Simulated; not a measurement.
# C2H7OY: results and run times by method

C2H7OY has 11 atoms, and is taken here as neutral and with spin multiplicity 1. A geometry optimisation at the PBE0-D4/def2-TZVP level (175 basis functions) needed 33 s, on 4 threads of an Arm Neoverse V1.

Neighbour distances include: Y–O 2.01 Å, Y–C 2.37 Å, Y–H 2.75 Å, O–H 0.96 Å. Single points, run with an electronic-structure code. Each run used 2 threads of an Arm Neoverse V1.
- r²SCAN-D4 (def2-SVP, 108 functions; no search from other starts; core potential): 2.1 s; energy −193.80452 hartree, HOMO–LUMO gap 3.02 eV
- HF (STO-3G, 49 functions): 0.88 s; energy −3450.23755 hartree

No cost ratio is given, since the runs differ in settings.

The starting geometry is the same as above. Geometry optimisation, computed with an electronic-structure code. Settings: def2-TZVP (175 functions); core potential. PBE0-D4 took 33 s on 4 threads of an Arm Neoverse V1. Result: energy −193.88767 hartree, dipole 3.35 D.

The PBE0-D4/def2-TZVP run was launched with `dft run in.yaml --threads 4 --pin off --events-out ev --progress --plain --max-ram 10444MiB`.

Each time is the wall time of a single run on a shared host, where other jobs can slow it. The program was a development build of December 2026, and later builds may differ in speed. Unless noted, its times include a search for a lower state from other starts. Results belong to these settings; their convergence is not shown here.
